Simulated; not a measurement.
C4H6CrN6: results and run times by method

C4H6CrN6 has 17 atoms, and is taken here with a charge of −1 and with spin multiplicity 4, which need not be its ground state. A run at the MP2/def2-SVPD level (282 basis functions) needed 44 s, on 4 threads of an Intel Xeon Platinum 8259CL (Cascade Lake), building on an earlier run.

Neighbour distances: Cr–N 2.09 Å, Cr–C 2.06 Å, C–N 1.18 Å, N–H 1.03 Å. Single points, computed with an electronic-structure code. Settings: unrestricted; no search from other starts; started from an earlier run. Each run used 4 threads of an Intel Xeon Platinum 8259CL (Cascade Lake).

Method     Basis                       Energy (hartree)  Correlation energy (hartree)  Wall time  Notes
PBE-D4     def2-SVPD (282 functions)   −1527.92448       –                             12 s
r²SCAN-D4  def2-TZVPD (472 functions)  −1529.09387       –                             59 s       also forces
HF         6-31G (129 functions)       −1524.82391       –                             8.0 s
B3LYP-D4   6-31G (129 functions)       −1528.97708       –                             9.5 s
PBE0-D4    def2-SVPD (282 functions)   −1527.92249       –                             32 s
B2PLYP     def2-TZVPD (472 functions)  −1528.81365       –                             1.7 min    15 frozen orbitals
MP2        def2-SVPD (282 functions)   −1526.50374       −1.88004                      44 s       15 frozen orbitals

No ratio to PBE-D4/def2-SVPD is drawn for the higher levels, because of different settings or a start from an earlier run. ⟨S²⟩ of the unrestricted determinant reaches 4.11, against 3.75 for a pure spin state.

The MP2/def2-SVPD run was launched with:
    dft run in.yaml --threads 4 --pin off --events-out ev --progress --plain --max-ram 9574MiB

Each time is the wall time of a single run on a shared host, where other jobs can slow it. The program was a development build of December 2026, and later builds may differ in speed. Results belong to these settings; their convergence is not shown here.
